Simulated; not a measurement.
# How long does B3LYP take for AlN3H7Cl?

AlN3H7Cl has 12 atoms, and is taken here as neutral and with spin multiplicity 1. A geometry optimisation at the B3LYP-D4/6-31G* level (97 basis functions) needed 2.0 min, on 2 threads of an Arm Neoverse V1. Every run below took under five minutes.

Neighbour distances at the start: Al–N 1.78 to 1.88 Å, Cl–H 1.32 Å, N–H 1.01 Å. No bond of normal length joins AlN3H6 and HCl, which come within 2.31 Å. Geometry optimisation, run with an electronic-structure code. Settings: 6-31G* (97 functions). B3LYP-D4 took 2.0 min on 2 threads of an Arm Neoverse V1. Result: energy −871.28942 hartree, dipole 4.67 D.

Neighbour distances at the start: Al–N 1.78 to 1.88 Å, Cl–H 1.35 Å, N–H 1.02 Å. No bond of normal length joins AlN3H6 and HCl, which come within 2.24 Å. Geometry optimisation, run with an electronic-structure code. Settings: def2-SVP (113 functions). PBE-D4 took 27 s on 4 threads of an Arm Neoverse V1. Result: energy −870.40541 hartree, dipole 4.30 D.

The B3LYP-D4/6-31G* run was launched with `dft run input.yaml --threads 2 --pin off --max-ram 3072MiB --backend cpu --events-out ev --progress --plain --runs-dir out`.

Times are wall-clock times, each measured once on a host shared with other jobs, which makes it rough. The times of the program are those of a development build of December 2026. Unless noted, its times include a search for a lower state from other starts. The results hold for the settings shown, and need not be converged.
